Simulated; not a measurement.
# Mo4N4: results and run times by method

Mo4N4 has 8 atoms, and is taken here as neutral and with spin multiplicity 1. A run at the RPA@PBE/def2-TZVP level (284 basis functions) took 24 s, on 4 threads of an Arm Neoverse V1, building on an earlier run. Every run below took under five minutes.

Neighbour distances: Mo–Mo 2.47 to 2.76 Å, Mo–N 1.84 to 1.93 Å. Single points, computed with an electronic-structure code. Settings: def2-TZVP (284 functions); no search from other starts; core potential; started from an earlier run. Each one ran with 4 threads of an Arm Neoverse V1.
- LDA: 4.0 s; energy −489.94123 hartree, HOMO–LUMO gap 0.30 eV
- PBE-D4: 8.0 s; energy −492.00142 hartree, HOMO–LUMO gap 0.35 eV
- r²SCAN-D4: 15 s; energy −492.08952 hartree, HOMO–LUMO gap 0.55 eV
- PBE0-D4 (also forces): 18 s; energy −491.70873 hartree, HOMO–LUMO gap 1.91 eV, dipole 3.45 D
- MP2 (4 frozen orbitals): 68 s; energy −490.75467 hartree, correlation energy −3.03937 hartree
- RPA@PBE (4 frozen orbitals): 24 s; energy −491.39555 hartree, correlation energy −3.86704 hartree

No ratio to PBE-D4 is drawn for the higher levels, because of different settings or a start from an earlier run.

The RPA@PBE run was launched with `dft run in.yaml --threads 4 --pin off --events-out ev --progress --plain --max-ram 4787MiB`.

Each time is the wall time of a single run on a host shared with other jobs, which makes it rough. The times of the program are those of a development build of December 2026. The results hold for the settings shown, and need not be converged.
